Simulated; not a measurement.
# Nb3Te4: results and run times by method

Nb3Te4 has 7 atoms, and is taken here with a charge of +1 and with spin multiplicity 1. A run at the PBE0-D4/def2-TZVP level (320 basis functions) took 54 s, on 6 threads of an Intel Xeon at 2.5 GHz, building on an earlier run. Every run below took under a minute.

Neighbour distances: Te–Te 2.86 Å, Nb–Te 2.68 to 2.83 Å, Nb–Nb 2.39 to 3.03 Å. Single points, computed with an electronic-structure code. Settings: def2-TZVP (320 functions); no search from other starts; core potential; started from an earlier run. Each one ran with 6 threads of an Intel Xeon at 2.5 GHz.
- PBE-D4 (also forces): 22 s; energy −1243.17802 hartree, HOMO–LUMO gap 0.94 eV
- r²SCAN-D4: 33 s; energy −1243.59933 hartree, HOMO–LUMO gap 1.19 eV
- PBE0-D4: 54 s; energy −1243.09689 hartree, HOMO–LUMO gap 2.49 eV

No ratio to PBE-D4 is drawn for r²SCAN-D4 or PBE0-D4, since the runs differ in settings.

The PBE0-D4 run was launched with `dft run in.yaml --threads 6 --pin off --events-out ev --progress --plain --max-ram 7833MiB`.

Each time is the wall time of a single run on a shared host, where other jobs can slow it. The program was a development build of December 2026, and later builds may differ in speed. Results belong to these settings; their convergence is not shown here.
